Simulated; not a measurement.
# The cost of calculations on C2HO

C2HO has 4 atoms, and is taken here with a charge of +1 and with spin multiplicity 1. A run at the CCSD(T)/def2-TZVPP level (107 basis functions) needed 8.0 s, on 2 threads of an Arm Neoverse V1. Every run below took under ten seconds.

Neighbour distances: C–O 1.21 Å, C–C 1.37 Å, O–H 1.00 Å. Single points, computed with an electronic-structure code. Settings: def2-TZVPP (107 functions). Each one ran with 2 threads of an Arm Neoverse V1.
- PBE-D4: 2.1 s; energy −151.32578 hartree
- r²SCAN-D4: 3.1 s; energy −151.40939 hartree
- B3LYP-D4: 1.4 s; energy −151.50153 hartree
- PBE0-D4: 1.3 s; energy −151.31951 hartree, HOMO–LUMO gap 2.62 eV
- ωB97M-V: 7.5 s; energy −151.45866 hartree
- CCSD(T) (3 frozen orbitals): 8.0 s; energy −151.21014 hartree, correlation energy −0.52182 hartree

With matching settings and hardware, r²SCAN-D4 took about 1.5 times as long as PBE-D4, ωB97M-V about 3.7 times and CCSD(T) about 3.9 times.

The CCSD(T) run was launched with `dft run in.yaml --threads 2 --pin off --events-out ev --progress --plain --max-ram 4352MiB`.

Times are wall-clock times, each measured once on a shared host, where other jobs can slow it. The times of the program are those of a development build of December 2026. Unless noted, its times include a search for a lower state from other starts. Results belong to these settings; their convergence is not shown here.
